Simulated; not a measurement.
How long does PBE0 take for BPNH7?

BPNH7 has 10 atoms, and is taken here as neutral and with spin multiplicity 1. A geometry optimisation at the PBE0/6-31G* level (63 basis functions) took 25 s, on 1 thread of an Intel Xeon 6975P-C (Granite Rapids).

Neighbour distances at the start: B–P 1.90 Å, P–H 1.42 Å, N–H 1.02 to 1.04 Å, B–H 1.19 to 1.20 Å. No bond of normal length joins BPH4 and NH3, which come within 2.19 Å. Geometry optimisation, run with an electronic-structure code. Settings: 6-31G* (63 functions). PBE0 took 25 s on 1 thread of an Intel Xeon 6975P-C (Granite Rapids). Result: energy −424.91222 hartree, dipole 6.82 D.

Neighbour distances at the start: B–P 1.90 Å, P–H 1.42 Å, N–H 1.02 to 1.04 Å, B–H 1.20 Å. No bond of normal length joins BPH4 and NH3, which come within 2.21 Å. Geometry optimisation, computed with an electronic-structure code. Settings: 6-31G* (63 functions). r²SCAN took 55 s on 1 thread of an Arm Neoverse V1. Result: energy −425.06294 hartree, dipole 6.82 D.

The PBE0 run was launched with:
    dft run input.yaml --threads 1 --pin off --max-ram 2048MiB --backend cpu --events-out ev --progress --plain --runs-dir out

Times are wall-clock times, each measured once on a shared host, where other jobs can slow it. The program was a development build of December 2026, and later builds may differ in speed. Unless noted, its times include a search for a lower state from other starts. Results belong to these settings; their convergence is not shown here.
